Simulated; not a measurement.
Timings for C7H12O2: PBE, CCSD(T) and more

C7H12O2 has 21 atoms, and is taken here with a charge of +1 and with spin multiplicity 2. A run at the CCSD(T)/def2-TZVPP level (447 basis functions) needed 7.1 min, on one NVIDIA H100 GPU and 5 threads of an AMD EPYC 7R13 (Zen 3). Every run below took under ten minutes.

Neighbour distances: C–O 1.20 to 1.43 Å, C–C 1.33 to 1.52 Å, C–H 1.08 to 1.10 Å. Single points, computed with an electronic-structure code. Settings: unrestricted. Each one ran with one NVIDIA H100 GPU and 5 threads of an AMD EPYC 7R13 (Zen 3).

Method     Basis                       Energy (hartree)  Correlation energy (hartree)  Wall time  Notes
PBE-D4     def2-TZVPP (447 functions)  −423.71548        –                             39 s
r²SCAN-D4  def2-TZVPP (447 functions)  −423.98902        –                             51 s
B3LYP-D4   def2-TZVPP (447 functions)  −424.24956        –                             34 s
PBE0-D4    def2-TZVPP (447 functions)  −423.72823        –                             29 s
ωB97M-V    def2-TZVPP (447 functions)  −424.02282        –                             26 s
B2PLYP     def2-TZVPP (447 functions)  −423.85015        –                             27 s       9 frozen orbitals
MP2        def2-QZVPP (873 functions)  −423.31551        −1.66584                      74 s       9 frozen orbitals
CCSD(T)    def2-TZVPP (447 functions)  −423.33969        −1.70922                      7.1 min    9 frozen orbitals

No ratio to PBE-D4/def2-TZVPP is drawn for the higher levels, because of different settings or searches for a lower state. A busy host probably lengthened several of these runs.

The CCSD(T)/def2-TZVPP run was launched with:
    dft run in.yaml --threads 5 --pin off --events-out ev --progress --plain --max-ram 66560MiB --backend cuda --devices 0, --max-vram 37GiB

Times are wall-clock times, each measured once on a shared host, where other jobs can slow it. Other jobs may have used the GPU too. The program was a development build of December 2026, and later builds may differ in speed. Unless noted, its times include a search for a lower state from other starts. Results belong to these settings; their convergence is not shown here.
